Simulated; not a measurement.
What PBE and CCSD(T) cost for CH7InN2

CH7InN2 has 11 atoms, and is taken here as neutral and with spin multiplicity 1. A run at the CCSD(T)/def2-TZVPP level (241 basis functions) took 64 s, on 8 threads of an Intel Xeon Platinum 8259CL (Cascade Lake). Every run below took under five minutes.

Neighbour distances: In–N 1.94 to 2.26 Å, In–C 2.11 Å, N–H 1.01 Å, C–H 1.09 Å. No bond of normal length joins CH6InN2 and H, which come within 1.28 Å. The geometry comes from a search for a transition state. Single points, computed with an electronic-structure code. Settings: core potential. Hardware for each run: 8 threads of an Intel Xeon Platinum 8259CL (Cascade Lake).

Method     Basis                       Energy (hartree)  Correlation energy (hartree)  HOMO–LUMO gap (eV)  Wall time  Notes
BLYP-D4    def2-TZVPP (241 functions)  −341.88326        –                             –                   1.4 s
PBE-D4     def2-TZVPP (241 functions)  −341.79360        –                             –                   1.4 s
B97M-V     def2-TZVPP (241 functions)  −341.94916        –                             –                   4.3 s
r²SCAN-D4  def2-TZVPP (241 functions)  −341.95851        –                             –                   2.3 s
B3LYP-D4   def2-TZVPP (241 functions)  −342.05566        –                             –                   1.7 s
PBE0-D4    def2-TZVPP (241 functions)  −341.79535        –                             5.34                1.9 s
ωB97M-V    def2-TZVPP (241 functions)  −341.83877        –                             –                   4.2 s
PBE-QIDH   def2-TZVPP (241 functions)  −341.56460        –                             –                   3.8 s      7 frozen orbitals
MP2        def2-QZVPP (463 functions)  −341.21426        −1.17797                      –                   13 s       7 frozen orbitals
RPA@PBE    def2-TZVPP (241 functions)  −341.42091        −1.45120                      –                   3.6 s      7 frozen orbitals
CCSD(T)    def2-TZVPP (241 functions)  −341.02293        −0.99612                      –                   64 s       7 frozen orbitals

On like hardware and at like settings, PBE-QIDH/def2-TZVPP took about 2.7 times as long as PBE-D4/def2-TZVPP, RPA@PBE/def2-TZVPP about 2.6 times and CCSD(T)/def2-TZVPP about 45 times. No ratio to PBE-D4/def2-TZVPP is drawn for MP2/def2-QZVPP, since the runs differ in settings.

The CCSD(T)/def2-TZVPP run was launched with:
    dft run in.yaml --threads 8 --pin off --events-out ev --progress --plain --max-ram 19148MiB

Each time is the wall time of a single run on a shared host, where other jobs can slow it. The times of the program are those of a development build of December 2026. Unless noted, its times include a search for a lower state from other starts. Results belong to these settings; their convergence is not shown here.
